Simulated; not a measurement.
# The cost of calculations on B3H

B3H has 4 atoms, and is taken here with a charge of −1 and with spin multiplicity 4, which need not be its ground state. A run at the CCSD(T)/def2-TZVPPD level (128 basis functions) needed 4.3 s, on 4 threads of an Arm Neoverse V2, building on an earlier run. Every run below took under ten seconds.

Neighbour distances: B–B 1.67 to 1.68 Å, B–H 1.21 Å. Single points, computed with an electronic-structure code. Settings: unrestricted; started from an earlier run. Each run used 4 threads of an Arm Neoverse V2.

| Method | Basis | Energy (hartree) | Correlation energy (hartree) | Wall time | Notes |
| --- | --- | --- | --- | --- | --- |
| PBE-D4 | def2-TZVPD (120 functions) | −74.83969 | – | 3.4 s | no search from other starts |
| revPBE-D4 | def2-TZVPD (120 functions) | −74.95750 | – | 3.3 s | no search from other starts |
| r²SCAN-D4 | def2-TZVPD (120 functions) | −74.91438 | – | 4.8 s | no search from other starts |
| HF | def2-TZVPD (120 functions) | −74.44343 | – | 0.55 s | no search from other starts |
| BHLYP-D4 | def2-TZVPD (120 functions) | −74.91649 | – | 2.0 s | no search from other starts |
| PBE0-D4 | def2-TZVPD (120 functions) | −74.85286 | – | 2.7 s |  |
| ωB97M-V | def2-TZVPD (120 functions) | −74.91630 | – | 6.5 s | no search from other starts |
| B2PLYP | def2-TZVPD (120 functions) | −74.87267 | – | 2.2 s | 3 frozen orbitals; no search from other starts |
| MP2 | def2-TZVPD (120 functions) | −74.69400 | −0.25057 | 0.55 s | 3 frozen orbitals; no search from other starts |
| RPA@PBE | def2-TZVPD (120 functions) | −74.90633 | −0.48884 | 3.9 s | 3 frozen orbitals; no search from other starts |
| CCSD(T) | def2-TZVPPD (128 functions) | −74.74542 | −0.30184 | 4.3 s | 3 frozen orbitals; no search from other starts |

No ratio to PBE-D4/def2-TZVPD is drawn for the higher levels, because of different settings or a start from an earlier run. The highest filled level lies above zero in at least one run, where the extra charge is then held only by the finite basis.

The CCSD(T)/def2-TZVPPD run was launched with `dft run in.yaml --threads 4 --pin off --events-out ev --progress --plain --max-ram 3916MiB`.

Each time is the wall time of a single run on a host shared with other jobs, which makes it rough. The program was a development build of December 2026, and later builds may differ in speed. Unless noted, its times include a search for a lower state from other starts. The results hold for the settings shown, and need not be converged.
